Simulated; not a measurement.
# What PBEsol and HSE06 cost for Li63HfO32

The system is a supercell of composition Li63HfO32 with a charge of +3 per cell. A run at the HSE06 level (96 atoms, 1×1×1 shifted k mesh) needed 3.9 min, on 7 threads of an Arm Neoverse V2. Every run below took under five minutes.

Cell: 96 atoms, edges of 9.160 Å, angles of 90°, 8.01 Å³ per atom. Single point with forces, populations and analysis of states, run with an electronic-structure code. Settings: plane waves to 420 eV with PAW; a 1×1×1 shifted k mesh; no spin polarisation; symmetry off. HSE06 took 3.9 min on 7 threads of an Arm Neoverse V2. Result: gap 6.16 eV, largest force 0.113 eV/Å.

Starting cell: 96 atoms, edges of 9.160 Å, angles of 90°, 8.01 Å³ per atom. Its atoms' positions may differ from those above. Relaxation of the atoms, computed with an electronic-structure code. Further output: populations. Settings: plane waves to 420 eV with PAW; a 1×1×1 shifted k mesh; no spin polarisation; symmetry off. PBEsol took 43 s on 7 threads of an Arm Neoverse V2. Result: gap 4.50 eV.

The HSE06 run was launched with `dft run in.yaml --threads 7 --pin off --max-ram 13300MiB --runs-dir r --events-out ev --progress --plain`.

Each time is the wall time of a single run on a shared host, where other jobs can slow it. The times of the program are those of a development build of December 2026. Gaps lie between the cell's highest filled and lowest empty level on the k mesh. The results hold for the settings shown, and need not be converged.
